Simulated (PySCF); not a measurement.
# Timings for C5H6O: CAM-B3LYP and PBE0

C5H6O (SMILES C#CC=C(C)O) has 12 atoms, and is taken here as neutral and with spin multiplicity 1. A run at the PBE0-D3(BJ)/def2-TZVP level (222 basis functions) finished in 18 s in PySCF, on 1 thread of an Intel Xeon at 2.7 GHz. Every run below took under a minute.

Neighbour distances: C–O 1.36 Å, C–C 1.21 to 1.50 Å, O–H 0.98 Å, C–H 1.07 to 1.10 Å. TDDFT calculation with polarisability, run with PySCF 2.14.0 (with in-house routines). Settings: def2-SVPD (171 functions); density fitting. CAM-B3LYP (6 singlets) took 27 s on 1 thread of an Intel Xeon at 2.7 GHz. Result: lowest singlet excitation 5.46 eV, HOMO–LUMO gap 8.29 eV.

The geometry is the same as above. Single point, run with PySCF 2.14.0 (with in-house routines). Settings: def2-TZVP (222 functions); density fitting. PBE0-D3(BJ) took 18 s on 1 thread of an Intel Xeon at 2.7 GHz. Result: energy −269.07992 hartree, HOMO–LUMO gap 5.96 eV, dipole 0.54 D.

Each time is the wall time of a single run on a shared host, where other jobs can slow it. The results hold for the settings shown, and need not be converged.
